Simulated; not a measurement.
# C3: results and run times by method

C3 has 3 atoms, and is taken here with a charge of −1 and with spin multiplicity 4, which need not be its ground state. A run at the CCSD(T)/def2-TZVPPD level (111 basis functions) finished in 3.6 s, on 4 threads of an Arm Neoverse V2, building on an earlier run. Every run below took under ten seconds.

Neighbour distances: C–C 1.31 Å. Single points, run with an electronic-structure code. Settings: unrestricted; started from an earlier run. Each one ran with 4 threads of an Arm Neoverse V2.

| Method | Basis | Energy (hartree) | Correlation energy (hartree) | Wall time | Notes |
| --- | --- | --- | --- | --- | --- |
| BLYP-D4 | def2-TZVPD (111 functions) | −114.07495 | – | 0.75 s | no search from other starts |
| PBE-D4 | def2-TZVPD (111 functions) | −113.95315 | – | 0.70 s | no search from other starts |
| B97M-V | def2-TZVPD (111 functions) | −114.09707 | – | 3.8 s | no search from other starts |
| r²SCAN-D4 | def2-TZVPD (111 functions) | −114.03232 | – | 2.2 s | no search from other starts |
| HF | def2-TZVPD (111 functions) | −113.41930 | – | 0.30 s | no search from other starts |
| PBE0-D4 | def2-TZVPD (111 functions) | −113.94326 | – | 3.9 s |  |
| r²SCAN0-D4 | def2-TZVPD (111 functions) | −114.00929 | – | 1.2 s | no search from other starts |
| r²SCANh-D4 | def2-TZVPD (111 functions) | −114.02178 | – | 2.6 s | no search from other starts |
| MP2 | def2-TZVPD (111 functions) | −113.76444 | −0.34514 | 0.45 s | 3 frozen orbitals; no search from other starts |
| RPA@PBE | def2-TZVPD (111 functions) | −114.03475 | −0.69949 | 1.0 s | 3 frozen orbitals; no search from other starts |
| CCSD(T) | def2-TZVPPD (111 functions) | −113.82939 | −0.41009 | 3.6 s | 3 frozen orbitals; no search from other starts |

No ratio to PBE-D4/def2-TZVPD is drawn for the higher levels, because of different settings or a start from an earlier run. The highest filled level lies above zero in at least one run, where the extra charge is then held only by the finite basis. ⟨S²⟩ of the unrestricted determinant reaches 4.08, against 3.75 for a pure spin state. The T1 diagnostic reaches 0.068, so coupled cluster is less dependable here than usual.

The CCSD(T)/def2-TZVPPD run was launched with `dft run in.yaml --threads 4 --pin off --events-out ev --progress --plain --max-ram 3916MiB`.

Times are wall-clock times, each measured once on a shared host, where other jobs can slow it. The times of the program are those of a development build of December 2026. Unless noted, its times include a search for a lower state from other starts. Results belong to these settings; their convergence is not shown here.
